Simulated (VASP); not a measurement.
# What PBE and r²SCAN cost for CuP

The system is a crystal of composition CuP. A run at the r²SCAN level (2 atoms, 12×12×12 k mesh) took 4.0 min in VASP, with 1 MPI rank on an Intel Xeon Platinum 8259CL (Cascade Lake). Every run below took under five minutes.

Cell: 2 atoms, space group Fm-3m, edges of 3.428 Å, angles of 60°, 14.24 Å³ per atom. Single points, computed with VASP 6.6.1. Settings: no spin polarisation.
- PBE (plane waves to 600 eV with PAW (Cu, P); 18×18×18 mesh; also forces and stress): 2.5 min with 1 MPI rank on an Intel Xeon (Emerald Rapids); no gap, pressure 0.2 GPa
- PBEsol (plane waves to 600 eV with PAW (Cu, P); 18×18×18 mesh; also forces, stress and fields on a grid): 2.5 min with 1 MPI rank on an Intel Xeon (Emerald Rapids); no gap, pressure −5.2 GPa
- r²SCAN (plane waves to 520 eV with PAW (Cu, P); 12×12×12 mesh): 4.0 min with 1 MPI rank on an Intel Xeon Platinum 8259CL (Cascade Lake); no gap, pressure −2.2 GPa

No ratio to PBE is drawn for r²SCAN, since the runs differ in hardware and settings. The time of r²SCAN includes a first step with PBE, which took 51 s.

Each step of the r²SCAN run was launched with `mpirun -np 1 vasp_std > vasp.out`.

Times are wall-clock times, each measured once on a shared host, where other jobs can slow it. Results belong to these settings; their convergence is not shown here.
